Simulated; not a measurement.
# Timings for C2FOS: HF and r²SCAN

C2FOS (SMILES [F].[O][C][C][S]) has 5 atoms, and is taken here as neutral and with spin multiplicity 2. A run at the r²SCAN-D4/def2-SVP level (74 basis functions) took 3.3 s, on 1 thread of an Arm Neoverse V2.

Neighbour distances: C–S 1.57 Å, C–O 1.17 Å, C–C 1.28 Å. No bond of normal length joins C2OS and F, which come within 1.84 Å. Single points, run with an electronic-structure code. Settings: unrestricted. Each run used 1 thread of an Arm Neoverse V2.
- r²SCAN-D4 (def2-SVP, 74 functions; no search from other starts): 3.3 s; energy −648.82357 hartree
- HF (STO-3G, 29 functions): 1.8 s; energy −639.68596 hartree

No ratio is drawn from the two times, since the runs differ in settings. ⟨S²⟩ of the unrestricted determinant reaches 1.80, against 0.75 for a pure spin state.

The r²SCAN-D4/def2-SVP run was launched with `dft run input.yaml --threads 1 --pin off --max-ram 2610MiB --events-out events.jsonl --progress --plain --runs-dir runs`.

Each time is the wall time of a single run on a shared host, where other jobs can slow it. The times of the program are those of a development build of December 2026. Unless noted, its times include a search for a lower state from other starts. The results hold for the settings shown, and need not be converged.
